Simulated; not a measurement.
# What PBE and r²SCAN cost for NaLaS2

The system is a crystal of composition NaLaS2. A run at the r²SCAN level (8 atoms, 8×8×8 k mesh) finished in 27 s, on 1 thread of an Intel Xeon 6975P-C (Granite Rapids), building on an earlier run.

Cell: 8 atoms, space group I4_1/amd, edges of 7.392 Å, angles of 133.8°, 133.8° and 67.3°, 25.84 Å³ per atom. Single points, computed with an electronic-structure code. Settings: an 8×8×8 k mesh; no spin polarisation. Each one ran with 1 thread of an Intel Xeon 6975P-C (Granite Rapids).
- PBE (plane waves to 420 eV with PAW; also forces, stress, bands on a path, DOS, Bader charges and populations): 93 s; gap 2.45 eV, pressure 0.0 GPa, largest force 0.007 eV/Å
- r²SCAN (plane waves to 500 eV with PAW; started from an earlier run; also analysis of states): 27 s; gap 2.82 eV

No ratio is drawn from the two times, since the runs differ in settings.

The r²SCAN run was launched with `dft run input.yaml --threads 1 --pin off --max-ram 2560MiB --backend cpu --events-out ev --progress --plain --runs-dir out`.

Each time is the wall time of a single run on a shared host, where other jobs can slow it. The times of the program are those of a development build of December 2026. Gaps are read on the k mesh, which can miss the band edges. The results hold for the settings shown, and need not be converged.
